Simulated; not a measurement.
# The cost of calculations on CH3BIN

CH3BIN has 7 atoms, and is taken here as neutral and with spin multiplicity 1. A run at the CCSD(T)/def2-TZVPP level (185 basis functions) needed 1.7 min, on 2 threads of an Arm Neoverse V2.

Neighbour distances include: B–I 2.25 Å, C–N 1.15 Å, B–C 1.54 Å, N–H 1.00 Å. Single points, run with an electronic-structure code. Settings: core potential. Hardware for each run: 2 threads of an Arm Neoverse V2.

| Method | Basis | Energy (hartree) | Correlation energy (hartree) | HOMO–LUMO gap (eV) | Dipole (D) | Wall time | Notes |
| --- | --- | --- | --- | --- | --- | --- | --- |
| LDA | def2-TZVPP (185 functions) | −415.74488 | – | 3.04 | – | 1.1 s |  |
| BLYP-D4 | def2-TZVPP (185 functions) | −417.17323 | – | 3.05 | – | 2.5 s |  |
| B97M-V | def2-TZVPP (185 functions) | −417.24168 | – | 3.64 | – | 8.5 s |  |
| r²SCAN-D4 | def2-TZVPP (185 functions) | −417.30311 | – | 3.54 | 5.93 | 4.9 s | also forces |
| HSE06-D4 | def2-TZVPP (185 functions) | −417.11702 | – | 4.35 | – | 3.0 s |  |
| LC-ωPBE | def2-TZVPP (185 functions) | −417.20102 | – | 9.86 | – | 2.6 s |  |
| PBE0-D4 | def2-TZVPP (185 functions) | −417.12562 | – | 5.11 | – | 2.7 s |  |
| PBE-QIDH | def2-TZVPP (185 functions) | −416.94733 | – | – | – | 5.5 s | 7 frozen orbitals |
| MP2 | def2-QZVPP (343 functions) | −416.61148 | −1.15995 | – | – | 16 s | 7 frozen orbitals |
| RPA@PBE | def2-TZVPP (185 functions) | −416.76906 | −1.36741 | – | – | 5.5 s | 7 frozen orbitals |
| CCSD(T) | def2-TZVPP (185 functions) | −416.42473 | −0.97952 | – | – | 1.7 min | 7 frozen orbitals |

With matching settings and hardware, PBE-QIDH/def2-TZVPP took about 4.8 times as long as LDA/def2-TZVPP, RPA@PBE/def2-TZVPP about 4.8 times and CCSD(T)/def2-TZVPP about 87 times. No ratio to LDA/def2-TZVPP is drawn for r²SCAN-D4/def2-TZVPP or MP2/def2-QZVPP, since the runs differ in settings.

The CCSD(T)/def2-TZVPP run was launched with `dft run in.yaml --threads 2 --pin off --events-out ev --progress --plain --max-ram 4352MiB`.

Times are wall-clock times, each measured once on a host shared with other jobs, which makes it rough. The program was a development build of December 2026, and later builds may differ in speed. Unless noted, its times include a search for a lower state from other starts. Results belong to these settings; their convergence is not shown here.
